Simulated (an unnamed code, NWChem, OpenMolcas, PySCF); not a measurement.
# How long does CCSD(T) take for InSi2H7?

InSi2H7 (SMILES [SiH3][SiH2][InH2]) has 10 atoms, and is taken here as neutral and with spin multiplicity 1. A run at the CCSD(T)/def2-SVP level (97 basis functions) finished in 29 s in the unnamed code, on 1 thread of an Arm Neoverse V1.

Neighbour distances: In–Si 2.57 Å, Si–Si 2.34 Å, In–H 1.73 Å, Si–H 1.49 Å. Single points, computed with the unnamed code. Settings: def2-SVP (97 functions); core potential. Each run used 1 thread of an Arm Neoverse V1.

| Method | Energy (hartree) | Correlation energy (hartree) | HOMO–LUMO gap (eV) | Wall time | Notes |
| --- | --- | --- | --- | --- | --- |
| PBE | −772.78242 | – | 3.39 | 8.7 s |  |
| revPBE | −773.02975 | – | 3.46 | 8.7 s |  |
| r²SCAN | −773.11541 | – | 3.85 | 17 s |  |
| HF | −770.92977 | – | 9.90 | 3.6 s |  |
| CAM-B3LYP | −773.07947 | – | 7.12 | 12 s |  |
| HSE06 | −772.83628 | – | 4.35 | 12 s |  |
| PBE0 | −772.85191 | – | 5.10 | 11 s |  |
| B2PLYP | −772.55149 | – | – | 17 s | 14 frozen orbitals |
| MP2 | −771.22762 | −0.29785 | – | 4.2 s | 14 frozen orbitals |
| RPA@PBE0 | −771.45018 | −0.54442 | – | 20 s | 14 frozen orbitals |
| CCSD(T) | −771.30068 | −0.37091 | – | 29 s | 14 frozen orbitals |

On like hardware and at like settings, B2PLYP took about 2.0 times as long as PBE, MP2 about 0.48 times and RPA@PBE0 about 2.3 times. A ratio under one can come from fewer iterations or a quieter host. No ratio to PBE is drawn for CCSD(T), since the runs differ in settings. MP2 gives 80 % of the correlation energy of CCSD(T).

The geometry is the same as above. Single points, computed with PySCF 2.14.0.

| Method | Basis | Energy (hartree) | Correlation energy (hartree) | HOMO–LUMO gap (eV) | Dipole (D) | Hardware | Notes |
| --- | --- | --- | --- | --- | --- | --- | --- |
| PBE | def2-SVP (97 functions) | −772.78242 | – | 3.39 | 0.23 | 1 thread, Intel Xeon at 2.7 GHz | core potential |
| r²SCAN | def2-SVP (97 functions) | −773.11540 | – | 3.85 | 0.27 | 1 thread, Intel Xeon at 2.7 GHz | core potential |
| HF | def2-SVP (97 functions) | −770.92977 | – | 9.90 | 0.37 | 1 thread, Intel Xeon at 2.7 GHz | core potential; also forces |
| B3LYP | def2-SVP (97 functions) | −773.21623 | – | 4.65 | 0.26 | 1 thread, Intel Xeon at 2.7 GHz | core potential |
| MP2 | STO-3G (52 functions) | −6258.27030 | −0.10711 | – | – | 1 thread, Intel Xeon at 2.7 GHz | 28 frozen orbitals; also forces |
| G₀W₀@BLYP | ANO-RCC-VDZP (114 functions) | – | – | 8.01 | – | 1 thread, Arm Neoverse V1 | sfX2C |
| CCSD(T) | def2-SVP (97 functions) | −771.30068 | −0.37091 | – | – | 1 thread, Intel Xeon at 2.7 GHz | 14 frozen orbitals; core potential |

The GW gap is that between quasiparticle levels.

The geometry is the same as above. Single points, run with OpenMolcas 26.06. Settings: def2-SVP (97 functions); core potential. Each one ran with 1 thread of an Intel Xeon Platinum 8259CL (Cascade Lake).

| Method | Energy (hartree) | Correlation energy (hartree) | HOMO–LUMO gap (eV) | Dipole (D) | Notes |
| --- | --- | --- | --- | --- | --- |
| PBE | −772.78242 | – | 3.39 | 0.23 | also forces |
| r²SCAN | −773.11534 | – | 3.85 | 0.27 | also forces |
| HF | −770.92977 | – | 9.90 | 0.37 | also forces |
| B3LYP | −773.21623 | – | 4.65 | 0.26 | also forces |
| B2PLYP | −772.55149 | – | – | – | 14 frozen orbitals |
| MP2 | −771.22762 | −0.29785 | – | – | 14 frozen orbitals |
| CCSD(T) | −771.30068 | −0.37091 | – | – | 14 frozen orbitals; Cholesky decomposition |

The geometry is the same as above. Single points, computed with NWChem 7.3.0. Settings: def2-SVP (97 functions); core potential. Each one ran with 1 thread of an Intel Xeon at 2.3 GHz.

| Method | Energy (hartree) | Correlation energy (hartree) | HOMO–LUMO gap (eV) | Dipole (D) | Notes |
| --- | --- | --- | --- | --- | --- |
| SVWN5 | −770.40161 | – | 3.25 | 0.19 | also forces |
| HF | −770.92977 | – | – | – | also forces |
| PBE0 | −772.85191 | – | 5.10 | 0.30 | also forces |
| MP2 | −771.22762 | −0.29785 | – | – | 14 frozen orbitals; also forces |
| CCSD(T) | −771.30068 | −0.37091 | – | – | 14 frozen orbitals |

MP2 gives 80 % of the correlation energy of CCSD(T).

The CCSD(T)/def2-SVP (unnamed code) run was launched with `dft run molecule.yaml --threads 1 --pin off --max-ram 3480MiB --events-out events.jsonl --progress --plain --runs-dir runs`.

Times are wall-clock times, each measured once on a shared host, where other jobs can slow it. The times of the unnamed code are those of a development build of December 2026. Unless noted, its times include a search for a lower state from other starts. Results belong to these settings; their convergence is not shown here.
